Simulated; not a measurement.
# Timings for InSiPH5O: HF and r²SCAN

InSiPH5O has 9 atoms, and is taken here with a charge of +1 and with spin multiplicity 1. A run at the r²SCAN-D4/def2-SVP level (101 basis functions) finished in 2.1 s, on 2 threads of an Intel Xeon Platinum 8259CL (Cascade Lake). Every run below took under ten seconds.

Neighbour distances include: In–O 2.51 Å, Si–P 2.27 Å, P–O 1.76 Å, P–H 1.40 Å. Single points, computed with an electronic-structure code. Each run used 2 threads of an Intel Xeon Platinum 8259CL (Cascade Lake).

| Method | Basis | Energy (hartree) | HOMO–LUMO gap (eV) | Wall time | Notes |
| --- | --- | --- | --- | --- | --- |
| r²SCAN-D4 | def2-SVP (101 functions) | −898.72322 | 3.40 | 2.1 s | no search from other starts; core potential |
| HF | STO-3G (55 functions) | −6382.03375 | – | 1.1 s |  |

No ratio is drawn from the two times, since the runs differ in settings.

The r²SCAN-D4/def2-SVP run was launched with `dft run input.yaml --threads 2 --pin off --max-ram 4350MiB --events-out events.jsonl --progress --plain --runs-dir runs`.

Each time is the wall time of a single run on a shared host, where other jobs can slow it. The times of the program are those of a development build of December 2026. Unless noted, its times include a search for a lower state from other starts. The results hold for the settings shown, and need not be converged.
